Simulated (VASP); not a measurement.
# How long does HSE06 take for BAsH2?

The system is a slab of composition BAsH2. A run at the HSE06-D3(BJ) level (4 atoms, 6×6×1 k mesh) finished in 5.0 min in VASP, with 1 MPI rank on an Intel Xeon Platinum 8488C (Sapphire Rapids).

Cell: 4 atoms, edges of 3.399, 3.399 and 32.000 Å, angles of 90°, 90° and 120°. Single points with forces and stress, computed with VASP 6.6.1. Settings: plane waves to 420 eV with PAW (As, B, H); no spin polarisation.

| Method | k mesh | Gap (eV) | Largest force (eV/Å) | Wall time | Hardware | Notes |
| --- | --- | --- | --- | --- | --- | --- |
| PBE-D3(BJ) | 9×9×1 | 3.40 | 0.087 | 2.4 min | 1 MPI rank, Intel Xeon Platinum 8259CL (Cascade Lake) |  |
| HSE06-D3(BJ) | 6×6×1 | 4.26 | 0.216 | 5.0 min | 1 MPI rank, Intel Xeon Platinum 8488C (Sapphire Rapids) | also fields on a grid |

No cost ratio is given, since the runs differ in hardware and settings. The time of HSE06-D3(BJ) includes a first step with PBE, which took 28 s.

Each step of the HSE06-D3(BJ) run was launched with `mpirun -np 1 vasp_std > vasp.out`.

Each time is the wall time of a single run on a shared host, where other jobs can slow it. Gaps lie between the cell's highest filled and lowest empty level on the k mesh. The results hold for the settings shown, and need not be converged.
